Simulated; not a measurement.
# How long does RPA@PBE0 take for C35H36?

C35H36 has 71 atoms, and is taken here as neutral and with spin multiplicity 1. A run at the RPA@PBE0/6-31G* level (562 basis functions) finished in 31 s, on one NVIDIA H100 GPU and 2 threads of an AMD EPYC 7R13 (Zen 3). Every run below took under a minute.

Neighbour distances: C–C 1.53 to 1.56 Å, C–H 1.11 Å. Single points, run with an electronic-structure code. Settings: no search from other starts. Each one ran with one NVIDIA H100 GPU and 2 threads of an AMD EPYC 7R13 (Zen 3).

| Method | Basis | Energy (hartree) | HOMO–LUMO gap (eV) | Wall time | Notes |
| --- | --- | --- | --- | --- | --- |
| PBE-D4 | def2-SVP (670 functions) | −1353.02131 | 5.67 | 17 s | density fitting; started from an earlier run |
| r²SCAN-D4 | def2-SVP (670 functions) | −1353.92394 | 6.30 | 24 s | density fitting; started from an earlier run; also forces |
| HF | STO-3G (211 functions) | −1330.86083 | 21.45 | 17 s |  |
| B3LYP-D4 | def2-SVP (670 functions) | −1354.82141 | 7.26 | 17 s | density fitting; started from an earlier run |
| PBE0-D4 | def2-SVP (670 functions) | −1353.25030 | 7.68 | 19 s | density fitting; started from an earlier run |
| B2PLYP | def2-SVP (670 functions) | −1353.12114 | – | 21 s | 35 frozen orbitals; density fitting; started from an earlier run |

No ratio to PBE-D4/def2-SVP is drawn for the higher levels, because of different settings or a start from an earlier run. A busy host probably lengthened several of these runs.

Another geometry was used too. Neighbour distances: C–C 1.23 to 1.90 Å, C–H 0.79 to 1.33 Å. No bond of normal length joins its 8 pieces, which come within 1.36 Å. The geometry need not be a minimum. Single point, run with an electronic-structure code. Settings: 6-31G* (562 functions); density fitting. RPA@PBE0 (no frozen orbitals) took 31 s on one NVIDIA H100 GPU and 2 threads of an AMD EPYC 7R13 (Zen 3). Result: energy −1350.75332 hartree, correlation energy −7.15359 hartree.

A busy host probably lengthened the run of RPA@PBE0.

The RPA@PBE0/6-31G* run was launched with `dft run in.yaml --threads 2 --pin off --events-out ev --progress --plain --max-ram 32768MiB --backend cuda --devices 0, --max-vram 18GiB`.

Each time is the wall time of a single run on a host shared with other jobs, which makes it rough. Other jobs may have used the GPU too. The program was a development build of December 2026, and later builds may differ in speed. Unless noted, its times include a search for a lower state from other starts. The results hold for the settings shown, and need not be converged.
